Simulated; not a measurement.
# Al2P2 at 2 levels of theory: results, times and hardware

Al2P2 has 4 atoms, and is taken here with a charge of −2 and with spin multiplicity 1. A run at the PBE0-D3(BJ)-ATM/ANO-RCC-VTZP level (136 basis functions) finished in 21 s, on 2 threads of an AMD EPYC 7R43 (Zen 3).

Neighbour distances: P–P 2.22 Å, Al–P 2.43 Å. Single point with forces, run with an electronic-structure code. Settings: 6-31++G** (88 functions). B3LYP5 took 18 s on 2 threads of an AMD EPYC 7R43 (Zen 3). Result: energy −1167.32532 hartree.

Another geometry was used too. Neighbour distances: P–P 2.20 Å, Al–P 2.19 to 2.73 Å. The geometry need not be a minimum. Single point with forces, run with an electronic-structure code. Settings: ANO-RCC-VTZP (136 functions); no search from other starts. PBE0-D3(BJ)-ATM took 21 s on 2 threads of an AMD EPYC 7R43 (Zen 3). Result: energy −1169.62273 hartree.

The PBE0-D3(BJ)-ATM/ANO-RCC-VTZP run was launched with `dft run in.yaml --threads 2 --pin off --events-out ev --progress --plain --max-ram 4352MiB`.

Times are wall-clock times, each measured once on a host shared with other jobs, which makes it rough. The program was a development build of December 2026, and later builds may differ in speed. Unless noted, its times include a search for a lower state from other starts. Results belong to these settings; their convergence is not shown here.
